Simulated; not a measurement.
# How long does HSE06 take for Si40H18?

The system is a slab of composition Si40H18. A run at the HSE06 level (58 atoms, 2×1×1 k mesh) needed 2.8 min, on 8 threads of an Intel Xeon Platinum 8375C (Ice Lake).

Cell: 58 atoms, edges of 7.681, 15.361 and 21.451 Å, angles of 90°. Single points, run with an electronic-structure code. Settings: no spin polarisation.

| Method | Basis | k mesh | Gap (eV) | Largest force (eV/Å) | Wall time | Hardware | Notes |
| --- | --- | --- | --- | --- | --- | --- | --- |
| PBE | PAW, 420 eV | 2×1×1 | 0.49 | – | 11 s | 8 threads, Intel Xeon Platinum 8375C (Ice Lake) |  |
| r²SCAN | PAW, 500 eV | 4×2×1 | 0.64 | 0.388 | 31 s | 8 threads, AMD EPYC 9R45 (Zen 5) | also forces |
| HSE06 | PAW, 420 eV | 2×1×1 | 1.02 | – | 2.8 min | 8 threads, Intel Xeon Platinum 8375C (Ice Lake) |  |

At the same numerical settings on the same kind of machine, HSE06 took about 15 times as long as PBE. No ratio to PBE is drawn for r²SCAN, since the runs differ in hardware and settings. From PBE to HSE06 the gap goes from 0.49 to 1.02 eV.

The HSE06 run was launched with `dft run input.yaml --threads 8 --pin off --max-ram 24576MiB --backend cpu --events-out ev --progress --plain --runs-dir out`.

Times are wall-clock times, each measured once on a shared host, where other jobs can slow it. The program was a development build of December 2026, and later builds may differ in speed. Gaps lie between the cell's highest filled and lowest empty level on the k mesh. The results hold for the settings shown, and need not be converged.
